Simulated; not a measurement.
# Timings for LiB: PBE, CCSDT and more

LiB has 2 atoms, and is taken here with a charge of +1 and with spin multiplicity 4, which need not be its ground state. A run at the CCSDT/cc-pVQZ level (110 basis functions) took 2.7 min, on 1 thread of an Arm Neoverse N1. Every run below took under five minutes.

Neighbour distances: Li–B 2.45 Å. Single points, run with an electronic-structure code. Each run used 1 thread of an Arm Neoverse N1.

| Method | Basis | Energy (hartree) | Correlation energy (hartree) | Wall time | Notes |
| --- | --- | --- | --- | --- | --- |
| PBE | cc-pVQZ (110 functions) | −31.76604 | – | 7.0 s | unrestricted |
| r²SCAN | cc-pVQZ (110 functions) | −31.82877 | – | 12 s | unrestricted |
| HF | cc-pVQZ (110 functions) | −31.70583 | – | 1.5 s | unrestricted |
| B3LYP | cc-pVQZ (110 functions) | −31.83753 | – | 3.0 s | unrestricted |
| PBE0 | cc-pVQZ (110 functions) | −31.78167 | – | 3.0 s | unrestricted |
| ωB97M-V | cc-pVQZ (110 functions) | −31.80817 | – | 16 s | unrestricted |
| B2PLYP | cc-pVQZ (110 functions) | −31.79248 | – | 5.5 s | 2 frozen orbitals; unrestricted |
| RPA@PBE | cc-pVQZ (110 functions) | −31.78313 | −0.08320 | 11 s | 2 frozen orbitals; unrestricted |
| FIC-NEVPT4(SD)(3,8) | 6-31G (18 functions) | −31.69588 | – | 3.3 s | frozen core; restricted open-shell |
| CCSD(T) | cc-pVQZ (110 functions) | −31.72253 | −0.01671 | 8.0 s | 2 frozen orbitals; unrestricted |
| CCSDT | cc-pVQZ (110 functions) | −31.72257 | −0.01675 | 2.7 min | 2 frozen orbitals; unrestricted |
| CCSDT(Q) | def2-SVPD (32 functions) | −31.68998 | −0.01527 | 3.4 s | 1 frozen orbital; unrestricted |
| full CI | 6-31G (18 functions) | −31.69567 | – | 0.12 s | 2 frozen orbitals; restricted open-shell; no search from other starts; density fitting |

No ratio to PBE/cc-pVQZ is drawn for the higher levels, because of different settings or searches for a lower state.

The CCSDT/cc-pVQZ run was launched with `dft run in.yaml --threads 1 --pin off --events-out ev --progress --plain --max-ram 2393MiB`.

Each time is the wall time of a single run on a host shared with other jobs, which makes it rough. The times of the program are those of a development build of December 2026. Unless noted, its times include a search for a lower state from other starts. The results hold for the settings shown, and need not be converged.
